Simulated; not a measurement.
# The cost of calculations on ZnSi2H4

ZnSi2H4 (SMILES [SiH2]=[Si+][ZnH2-]) has 7 atoms, and is taken here as neutral and with spin multiplicity 1. A run at the r²SCAN-D4/def2-SVP level (87 basis functions) finished in 1.1 s, on 1 thread of an AMD EPYC 9R45 (Zen 5).

Neighbour distances: Zn–Si 2.54 Å, Si–Si 2.21 Å, Zn–H 1.50 to 1.53 Å, Si–H 1.47 Å. Single points, run with an electronic-structure code. Each run used 1 thread of an AMD EPYC 9R45 (Zen 5).

| Method | Basis | Energy (hartree) | HOMO–LUMO gap (eV) | Wall time | Notes |
| --- | --- | --- | --- | --- | --- |
| r²SCAN-D4 | def2-SVP (87 functions) | −2360.12709 | 1.08 | 1.1 s | no search from other starts |
| HF | STO-3G (40 functions) | −2330.53287 | – | 1.2 s |  |

No ratio is drawn from the two times, since the runs differ in settings.

The r²SCAN-D4/def2-SVP run was launched with `dft run input.yaml --threads 1 --pin off --max-ram 2610MiB --events-out events.jsonl --progress --plain --runs-dir runs`.

Times are wall-clock times, each measured once on a shared host, where other jobs can slow it. The times of the program are those of a development build of December 2026. Unless noted, its times include a search for a lower state from other starts. The results hold for the settings shown, and need not be converged.
